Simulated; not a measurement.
How long does HSE06 take for BeGe64?

The system is a supercell of composition BeGe64 with a charge of +2 per cell. A run at the HSE06 level (65 atoms, 1×1×1 k mesh) took 2.2 min, on one NVIDIA H100 GPU and 2 threads of an AMD EPYC 7R13 (Zen 3). Every run below took under five minutes.

Cell: 65 atoms, edges of 11.351 Å, angles of 90°, 22.50 Å³ per atom. Single points with forces, populations and analysis of states, run with an electronic-structure code. Settings: no spin polarisation. Hardware for each run: one NVIDIA H100 GPU and 2 threads of an AMD EPYC 7R13 (Zen 3).

Method  Basis        k mesh         Gap (eV)  Largest force (eV/Å)  Wall time  Notes
PBE     PAW, 420 eV  1×1×1 shifted  0.55      0.010                 24 s       symmetry off
PBEsol  PAW, 420 eV  1×1×1          none      0.282                 10 s
r²SCAN  PAW, 500 eV  1×1×1 shifted  0.86      0.047                 40 s       symmetry off
HSE06   PAW, 420 eV  1×1×1          0.48      0.144                 2.2 min

No ratio to PBE is drawn for r²SCAN or HSE06, since the runs differ in settings. HSE06 gives a gap of 0.48 eV where PBEsol gives none.

The HSE06 run was launched with:
    dft run in.yaml --threads 2 --pin off --max-ram 30400MiB --runs-dir r --events-out ev --progress --plain --backend cuda --devices 0, --max-vram 18GiB

Times are wall-clock times, each measured once on a host shared with other jobs, which makes it rough. Other jobs may have used the GPU too. The program was a development build of December 2026, and later builds may differ in speed. Gaps lie between the cell's highest filled and lowest empty level on the k mesh. The 1×1×1 mesh is coarse, and a denser one would cost more. The results hold for the settings shown, and need not be converged.
